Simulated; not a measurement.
Timings for C6H9F2: HF and r²SCAN

C6H9F2 (SMILES C[C+](C=CCF)CF) has 17 atoms, and is taken here with a charge of +1 and with spin multiplicity 1. A run at the r²SCAN-D4/def2-SVP level (157 basis functions) took 2.1 s, on 4 threads of an Arm Neoverse V1. Every run below took under ten seconds.

Neighbour distances: C–F 1.35 Å, C–C 1.37 to 1.48 Å, C–H 1.08 to 1.11 Å. Single points, computed with an electronic-structure code. Each run used 4 threads of an Arm Neoverse V1.

Method     Basis                     Energy (hartree)  Wall time  Notes
r²SCAN-D4  def2-SVP (157 functions)  −432.84787        2.1 s      no search from other starts
HF         STO-3G (49 functions)     −425.46874        0.24 s

No ratio is drawn from the two times, since the runs differ in settings.

The r²SCAN-D4/def2-SVP run was launched with:
    dft run input.yaml --threads 4 --pin off --max-ram 7830MiB --events-out events.jsonl --progress --plain --runs-dir runs

Each time is the wall time of a single run on a host shared with other jobs, which makes it rough. The times of the program are those of a development build of December 2026. Unless noted, its times include a search for a lower state from other starts. Results belong to these settings; their convergence is not shown here.
